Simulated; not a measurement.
# Ti3SnTe at 2 levels of theory: results, times and hardware

The system is a crystal of composition Ti3SnTe. A run at the r²SCAN level (5 atoms, 12×12×6 k mesh) finished in 3.1 min, on 1 thread of an AMD EPYC (Zen 3). Every run below took under ten minutes.

Cell: 5 atoms, space group P-6m2, edges of 4.694, 4.694 and 5.542 Å, angles of 90°, 90° and 120°, 21.15 Å³ per atom. Single points with forces and stress, run with an electronic-structure code. Settings: a 12×12×6 k mesh; no spin polarisation. Hardware for each run: 1 thread of an AMD EPYC (Zen 3).
- PBE (plane waves to 420 eV with PAW; also bands on a path, DOS, Bader charges, populations and fields on a grid): 7.6 min; no gap, pressure 0.0 GPa, largest force 0.002 eV/Å
- r²SCAN (plane waves to 500 eV with PAW): 3.1 min; no gap, pressure −1.1 GPa, largest force 0.122 eV/Å

No ratio is drawn from the two times, since the runs differ in settings.

The r²SCAN run was launched with `dft run input.yaml --threads 1 --pin off --max-ram 2560MiB --backend cpu --events-out ev --progress --plain --runs-dir out`.

Each time is the wall time of a single run on a host shared with other jobs, which makes it rough. The program was a development build of December 2026, and later builds may differ in speed. The results hold for the settings shown, and need not be converged.
